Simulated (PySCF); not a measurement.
# The cost of calculations on C4H7GaO3S

C4H7GaO3S (SMILES CS(=O)C1=C[O][GaH2-][O+]=C1) has 16 atoms, and is taken here as neutral and with spin multiplicity 1. An NMR calculation at the PBE0/pcSseg-1 level (219 basis functions) needed 40 s in PySCF, on 1 thread of an Arm Neoverse V1. Every run below took under a minute.

Neighbour distances include: Ga–O 1.97 Å, S–O 1.50 Å, C–S 1.80 to 1.81 Å, C–O 1.26 Å. NMR calculations, run with PySCF 2.14.0 (with in-house routines). Settings: pcSseg-1 (219 functions); density fitting. Each run used 1 thread of an Arm Neoverse V1.

| Method | Mean C shielding (ppm) | Mean H shielding (ppm) | HOMO–LUMO gap (eV) | Wall time | Notes |
| --- | --- | --- | --- | --- | --- |
| PBE0 | 45.7 | 26.37 | 4.61 | 40 s | continuum solvent, tetrahydrofuran |
| ωB97X-D | 45.1 | 26.56 | 8.05 | 56 s |  |

No ratio is drawn from the two times, since the runs differ in settings.

Times are wall-clock times, each measured once on a shared host, where other jobs can slow it. Results belong to these settings; their convergence is not shown here.
